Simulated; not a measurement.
# How long does CCSD(T) take for CH5ClGeOSi?

CH5ClGeOSi (SMILES Cl[SiH2][GeH]1[CH2][O]1) has 10 atoms, and is taken here as neutral and with spin multiplicity 1. A run at the CCSD(T)/def2-TZVPP level (264 basis functions) finished in 3.8 min, on 4 threads of an Arm Neoverse V2.

Neighbour distances include: Ge–Si 2.37 Å, Ge–O 1.85 Å, Ge–C 1.91 Å, Si–Cl 2.05 Å. Single points, computed with an electronic-structure code. Each one ran with 4 threads of an Arm Neoverse V2.

| Method | Basis | Energy (hartree) | Correlation energy (hartree) | HOMO–LUMO gap (eV) | Dipole (D) | Wall time | Notes |
| --- | --- | --- | --- | --- | --- | --- | --- |
| PBE-D4 | def2-TZVPP (264 functions) | −2942.34201 | – | 4.09 | 2.16 | 2.6 s | also forces |
| r²SCAN-D4 | def2-TZVPP (264 functions) | −2942.99541 | – | 4.44 | 2.23 | 5.5 s | also forces |
| B3LYP-D4 | def2-TZVPP (264 functions) | −2943.21398 | – | 5.54 | 2.44 | 5.5 s | also forces |
| PBE0-D4 | def2-TZVPP (264 functions) | −2942.46087 | – | 5.95 | – | 3.7 s |  |
| ωB97X-V | def2-TZVPP (264 functions) | −2942.77401 | – | 10.16 | – | 8.5 s |  |
| B2PLYP | def2-TZVPP (264 functions) | −2942.41076 | – | – | – | 6.5 s | 21 frozen orbitals |
| MP2 | def2-QZVPP (493 functions) | −2940.87735 | −1.29614 | – | – | 24 s | 21 frozen orbitals |
| CCSD(T) | def2-TZVPP (264 functions) | −2940.56820 | −1.05612 | – | – | 3.8 min | 21 frozen orbitals |

With matching settings and hardware, r²SCAN-D4/def2-TZVPP took about 2.1 times as long as PBE-D4/def2-TZVPP, and B3LYP-D4/def2-TZVPP about 2.1 times. No ratio to PBE-D4/def2-TZVPP is drawn for the other higher levels, since the runs differ in settings.

The CCSD(T)/def2-TZVPP run was launched with `dft run in.yaml --threads 4 --pin off --events-out ev --progress --plain --max-ram 10444MiB`.

Times are wall-clock times, each measured once on a shared host, where other jobs can slow it. The times of the program are those of a development build of December 2026. Unless noted, its times include a search for a lower state from other starts. Results belong to these settings; their convergence is not shown here.
